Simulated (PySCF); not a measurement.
# Timings for C6H11NO: revPBE and PBE0

C6H11NO (SMILES C=CCN=C(C)OC) has 19 atoms, and is taken here as neutral and with spin multiplicity 1. An NMR calculation at the PBE0/pcSseg-1 level (191 basis functions) took 27 s in PySCF, on 1 thread of an Arm Neoverse V1. Every run below took under a minute.

Neighbour distances: C–O 1.36 to 1.41 Å, C–N 1.26 to 1.45 Å, C–C 1.32 to 1.50 Å, C–H 1.08 to 1.10 Å. NMR calculation, run with PySCF 2.14.0 (with in-house routines). Settings: pcSseg-1 (191 functions); density fitting. PBE0 took 27 s on 1 thread of an Arm Neoverse V1. Result: mean C shielding 93.4 ppm, mean H shielding 27.87 ppm, HOMO–LUMO gap 7.52 eV.

Another geometry was used too. Neighbour distances: C–O 1.36 to 1.41 Å, C–N 1.26 to 1.46 Å, C–C 1.32 to 1.50 Å, C–H 1.08 to 1.10 Å. Single point, computed with PySCF 2.14.0 (with in-house routines). Settings: pcseg-1 (167 functions); density fitting. revPBE took 23 s on 1 thread of an Arm Neoverse V1. Result: energy −365.00784 hartree, HOMO–LUMO gap 5.45 eV, dipole 3.71 D.

Each time is the wall time of a single run on a shared host, where other jobs can slow it. Results belong to these settings; their convergence is not shown here.
